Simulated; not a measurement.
# The cost of calculations on C5H6FNO2

C5H6FNO2 (SMILES COc1nc(C)oc1F) has 15 atoms, and is taken here as neutral and with spin multiplicity 1. A run at the CCSD(T)/def2-SVP level (156 basis functions) finished in 83 s, on 4 threads of an Arm Neoverse V1. Every run below took under five minutes.

Neighbour distances include: C–F 1.31 Å, C–O 1.33 to 1.41 Å, C–N 1.30 to 1.37 Å, C–C 1.36 to 1.48 Å. Single points, computed with an electronic-structure code. Each one ran with 4 threads of an Arm Neoverse V1.

| Method | Basis | Energy (hartree) | Correlation energy (hartree) | Wall time | Notes |
| --- | --- | --- | --- | --- | --- |
| MP2 | def2-TZVPP (363 functions) | −498.31133 | −1.71102 | 17 s | 9 frozen orbitals |
| CCSD(T) | def2-SVP (156 functions) | −497.47550 | −1.45931 | 83 s | 9 frozen orbitals |

No cost ratio is given, since the runs differ in settings.

Another geometry was used too. Neighbour distances include: C–F 1.33 Å, C–O 1.34 to 1.42 Å, C–N 1.30 to 1.37 Å, C–C 1.36 to 1.48 Å. Single point, run with an electronic-structure code. Settings: def2-SVP (156 functions); no search from other starts. r²SCAN-D4 took 2.6 s on 4 threads of an Arm Neoverse V1. Result: energy −498.51736 hartree.

The CCSD(T)/def2-SVP run was launched with `dft run input.yaml --threads 4 --pin off --max-ram 7830MiB --events-out events.jsonl --progress --plain --runs-dir runs`.

Each time is the wall time of a single run on a host shared with other jobs, which makes it rough. The program was a development build of December 2026, and later builds may differ in speed. Unless noted, its times include a search for a lower state from other starts. The results hold for the settings shown, and need not be converged.
